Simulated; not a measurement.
# The cost of calculations on C3HOSe

C3HOSe (SMILES O=C=C=[C][SeH]) has 6 atoms, and is taken here as neutral and with spin multiplicity 2. A run at the r²SCAN-D4/def2-SVP level (93 basis functions) needed 4.8 s, on 2 threads of an Intel Xeon at 2.5 GHz (Skylake/Cascade Lake).

Neighbour distances: C–Se 1.79 Å, C–O 1.17 Å, C–C 1.28 Å, Se–H 1.47 Å. Single points, computed with an electronic-structure code. Settings: unrestricted. Hardware for each run: 2 threads of an Intel Xeon at 2.5 GHz (Skylake/Cascade Lake).

| Method | Basis | Energy (hartree) | Wall time | Notes |
| --- | --- | --- | --- | --- |
| r²SCAN-D4 | def2-SVP (93 functions) | −2591.03783 | 4.8 s | no search from other starts |
| HF | STO-3G (39 functions) | −2560.03218 | 3.9 s |  |

No ratio is drawn from the two times, since the runs differ in settings. ⟨S²⟩ of the unrestricted determinant reaches 1.53, against 0.75 for a pure spin state.

The r²SCAN-D4/def2-SVP run was launched with `dft run input.yaml --threads 2 --pin off --max-ram 4350MiB --events-out events.jsonl --progress --plain --runs-dir runs`.

Each time is the wall time of a single run on a host shared with other jobs, which makes it rough. The times of the program are those of a development build of December 2026. Unless noted, its times include a search for a lower state from other starts. Results belong to these settings; their convergence is not shown here.
